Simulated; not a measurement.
# How long does CCSD(T) take for BGeNH5OCl?

BGeNH5OCl (SMILES NB[O][GeH2][Cl]) has 10 atoms, and is taken here as neutral and with spin multiplicity 1. A run at the CCSD(T)/def2-SVP level (117 basis functions) took 26 s, on 2 threads of an Intel Xeon Platinum 8259CL (Cascade Lake). Every run below took under a minute.

Neighbour distances include: Ge–Cl 2.18 Å, Ge–O 1.76 Å, B–O 1.38 Å, B–N 1.40 Å. Single points, computed with an electronic-structure code. Hardware for each run: 2 threads of an Intel Xeon Platinum 8259CL (Cascade Lake).

| Method | Basis | Energy (hartree) | Correlation energy (hartree) | HOMO–LUMO gap (eV) | Dipole (D) | Wall time | Notes |
| --- | --- | --- | --- | --- | --- | --- | --- |
| PBE0 | def2-TZVPD (259 functions) | −2694.67743 | – | 7.60 | 1.20 | 18 s | also forces |
| MP2 | def2-TZVPP (253 functions) | −2693.01274 | −0.99056 | – | – | 14 s | 17 frozen orbitals |
| CCSD(T) | def2-SVP (117 functions) | −2692.26601 | −0.85609 | – | – | 26 s | 17 frozen orbitals |

No ratio to PBE0/def2-TZVPD is drawn for MP2/def2-TZVPP or CCSD(T)/def2-SVP, since the runs differ in settings.

Another geometry was used too. Neighbour distances include: Ge–Cl 2.10 Å, Ge–O 1.72 Å, B–O 1.36 Å, B–N 1.39 Å. Single point, computed with an electronic-structure code. Settings: def2-SVP (117 functions); no search from other starts. r²SCAN-D4 took 2.6 s on 2 threads of an Intel Xeon Platinum 8259CL (Cascade Lake). Result: energy −2694.53900 hartree, HOMO–LUMO gap 6.64 eV.

The CCSD(T)/def2-SVP run was launched with `dft run input.yaml --threads 2 --pin off --max-ram 4350MiB --events-out events.jsonl --progress --plain --runs-dir runs`.

Each time is the wall time of a single run on a host shared with other jobs, which makes it rough. The times of the program are those of a development build of December 2026. Unless noted, its times include a search for a lower state from other starts. The results hold for the settings shown, and need not be converged.
